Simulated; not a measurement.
Timings for InBH4Te: LDA, CCSD(T) and more

InBH4Te (SMILES [InH2][BH][TeH]) has 7 atoms, and is taken here as neutral and with spin multiplicity 1. A run at the CCSD(T)/def2-TZVPP level (187 basis functions) needed 1.8 min, on 2 threads of an Arm Neoverse V2.

Neighbour distances include: B–Te 2.10 Å, In–B 2.23 Å, Te–H 1.66 Å, In–H 1.73 Å. Single points, run with an electronic-structure code. Settings: core potential. Hardware for each run: 2 threads of an Arm Neoverse V2.

Method      Basis                        Energy (hartree)  Correlation energy (hartree)  HOMO–LUMO gap (eV)  Dipole (D)  Wall time  Notes
LDA         def2-TZVPP (187 functions)   −484.35684        –                             3.23                –           1.2 s
revPBE-D4   def2-TZVPP (187 functions)   −485.48659        –                             3.34                –           2.2 s
B97M-V      def2-TZVPP (187 functions)   −485.39081        –                             3.81                –           10 s
r²SCAN-D4   def2-TZVPP (187 functions)   −485.54008        –                             3.77                0.88        5.5 s      also forces
HSE06-D4    def2-TZVPP (187 functions)   −485.35255        –                             4.42                –           3.1 s
PBE0-D4     def2-TZVPP (187 functions)   −485.35833        –                             5.18                –           2.9 s
r²SCANh-D4  def2-TZVPP (187 functions)   −485.51455        –                             4.44                –           4.6 s
PBE-QIDH    def2-TZVPP (187 functions)   −484.97981        –                             –                   –           6.0 s      9 frozen orbitals
MP2         def2-mTZVPP (111 functions)  −483.56341        −0.37422                      –                   –           1.1 s      9 frozen orbitals; no search from other starts; scalar-relativistic
RPA@PBE     def2-TZVPP (187 functions)   −484.38994        −1.24496                      –                   –           6.0 s      9 frozen orbitals
CCSD(T)     def2-TZVPP (187 functions)   −484.08319        −0.88883                      –                   –           1.8 min    9 frozen orbitals

On like hardware and at like settings, PBE-QIDH/def2-TZVPP took about 4.8 times as long as LDA/def2-TZVPP, RPA@PBE/def2-TZVPP about 4.8 times and CCSD(T)/def2-TZVPP about 86 times. No ratio to LDA/def2-TZVPP is drawn for r²SCAN-D4/def2-TZVPP or MP2/def2-mTZVPP, since the runs differ in settings.

The CCSD(T)/def2-TZVPP run was launched with:
    dft run in.yaml --threads 2 --pin off --events-out ev --progress --plain --max-ram 4352MiB

Each time is the wall time of a single run on a shared host, where other jobs can slow it. The times of the program are those of a development build of December 2026. Unless noted, its times include a search for a lower state from other starts. Results belong to these settings; their convergence is not shown here.
